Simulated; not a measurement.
# What PBE and r²SCAN cost for Zr2Zn3Ga3

The system is a crystal of composition Zr2Zn3Ga3. A run at the r²SCAN level (8 atoms, 8×8×4 k mesh) finished in 2.3 min, on 2 threads of an Intel Xeon at 2.5 GHz (Skylake/Cascade Lake). Every run below took under five minutes.

Cell: 8 atoms, space group Pmmm, edges of 3.994, 4.033 and 8.166 Å, angles of 90°, 16.44 Å³ per atom. Single points with forces, stress and fields on a grid, computed with an electronic-structure code. Settings: no spin polarisation.

| Method | Basis | k mesh | Gap (eV) | Pressure (GPa) | Largest force (eV/Å) | Wall time | Hardware | Notes |
| --- | --- | --- | --- | --- | --- | --- | --- | --- |
| PBE | PAW, 420 eV | 10×10×6 | none | 2.6 | 0.020 | 98 s | 1 thread, Arm Neoverse V2 | also populations |
| PBEsol | PAW, 500 eV | 8×8×4 | none | −2.4 | 0.017 | 2.0 min | 2 threads, Intel Xeon at 2.5 GHz (Skylake/Cascade Lake) | also Bader charges |
| r²SCAN | PAW, 500 eV | 8×8×4 | none | −0.1 | 0.008 | 2.3 min | 2 threads, Intel Xeon at 2.5 GHz (Skylake/Cascade Lake) | also Bader charges |

No ratio to PBE is drawn for r²SCAN, since the runs differ in hardware and settings.

The r²SCAN run was launched with `dft run input.yaml --threads 2 --pin off --max-ram 4096MiB --backend cpu --events-out ev --progress --plain --runs-dir out`.

Each time is the wall time of a single run on a host shared with other jobs, which makes it rough. The program was a development build of December 2026, and later builds may differ in speed. The results hold for the settings shown, and need not be converged.
